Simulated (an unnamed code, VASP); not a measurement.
# BaSn3S4 at 2 levels of theory: results, times and hardware

The system is a crystal of composition BaSn3S4. A relaxation of cell and atoms at the r²SCAN+rVV10 level (8 atoms, 4×4×4 k mesh) finished in 11 s in the unnamed code, on 4 threads of an AMD EPYC 9R45 (Zen 5).

Starting cell: 8 atoms, space group Pm-3m, edges of 5.921 Å, angles of 90°, 25.95 Å³ per atom. Relaxation of cell and atoms, run with the unnamed code. Settings: plane waves to 500 eV with PAW; a 4×4×4 k mesh; no spin polarisation. r²SCAN+rVV10 took 11 s on 4 threads of an AMD EPYC 9R45 (Zen 5). Result: relaxed volume 26.62 Å³/atom, no gap.

The cell is the same as at the start above. Single point with fields on a grid, computed with VASP 6.6.1. Settings: plane waves to 500 eV with PAW (Ba_sv, S, Sn_d); a 4×4×4 k mesh; no spin polarisation; PBEsol, with 1 MPI rank on an Intel Xeon (Emerald Rapids). Result: no gap, pressure 0.4 GPa.

A busy host probably lengthened the run of PBEsol.

The r²SCAN+rVV10 run was launched with `dft run input.yaml --threads 4 --pin off --max-ram 4608MiB --backend cpu --events-out ev --progress --plain --runs-dir out`.

Each time is the wall time of a single run on a host shared with other jobs, which makes it rough. The unnamed code was a development build of December 2026, and later builds may differ in speed. The results hold for the settings shown, and need not be converged.
